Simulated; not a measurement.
# The cost of calculations on Al2Cl2F4

Al2Cl2F4 has 8 atoms, and is taken here as neutral and with spin multiplicity 1. A run at the CCSD(T)/def2-SVP level (128 basis functions) finished in 28 s, on 2 threads of an Arm Neoverse V1.

Neighbour distances: Al–Cl 2.07 Å, Al–Al 2.79 Å, Al–F 1.64 to 1.83 Å. Single points, computed with an electronic-structure code. Each one ran with 2 threads of an Arm Neoverse V1.
- PBE0 (def2-SVPD, 194 functions; also forces): 9.9 s; energy −1803.52869 hartree, HOMO–LUMO gap 8.45 eV, dipole 0.56 D
- MP2 (def2-TZVPP, 292 functions; 24 frozen orbitals): 14 s; energy −1802.87842 hartree, correlation energy −1.52217 hartree
- CCSD(T) (def2-SVP, 128 functions; 24 frozen orbitals): 28 s; energy −1801.53689 hartree, correlation energy −1.17431 hartree

No ratio to PBE0/def2-SVPD is drawn for MP2/def2-TZVPP or CCSD(T)/def2-SVP, since the runs differ in settings.

Another geometry was used too. Neighbour distances: Al–Cl 2.00 to 2.01 Å, Al–Al 2.83 Å, Al–F 1.63 to 1.93 Å. Single point, computed with an electronic-structure code. Settings: def2-SVP (128 functions); no search from other starts. r²SCAN-D4 took 3.6 s on 2 threads of an Arm Neoverse V1. Result: energy −1804.11484 hartree, HOMO–LUMO gap 7.52 eV.

The CCSD(T)/def2-SVP run was launched with `dft run input.yaml --threads 2 --pin off --max-ram 6090MiB --events-out events.jsonl --progress --plain --runs-dir runs`.

Each time is the wall time of a single run on a shared host, where other jobs can slow it. The program was a development build of December 2026, and later builds may differ in speed. Unless noted, its times include a search for a lower state from other starts. The results hold for the settings shown, and need not be converged.
